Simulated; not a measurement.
BSiH2Cl at 2 levels of theory: results, times and hardware

BSiH2Cl (SMILES B=[SiH]Cl) has 5 atoms, and is taken here as neutral and with spin multiplicity 1. A run at the r²SCAN-D4/def2-SVP level (60 basis functions) took 2.5 s, on 1 thread of an Arm Neoverse N1. Every run below took under ten seconds.

Neighbour distances: Si–Cl 2.06 Å, B–Si 1.82 Å, Si–H 1.46 Å, B–H 1.15 Å. Single points, computed with an electronic-structure code. Each run used 1 thread of an Arm Neoverse N1.

Method     Basis                    Energy (hartree)  HOMO–LUMO gap (eV)  Wall time  Notes
r²SCAN-D4  def2-SVP (60 functions)  −775.32837        1.19                2.5 s      no search from other starts
HF         STO-3G (25 functions)    −765.59553        –                   0.20 s

No cost ratio is given, since the runs differ in settings.

The r²SCAN-D4/def2-SVP run was launched with:
    dft run input.yaml --threads 1 --pin off --max-ram 2610MiB --events-out events.jsonl --progress --plain --runs-dir runs

Times are wall-clock times, each measured once on a host shared with other jobs, which makes it rough. The program was a development build of December 2026, and later builds may differ in speed. Unless noted, its times include a search for a lower state from other starts. Results belong to these settings; their convergence is not shown here.
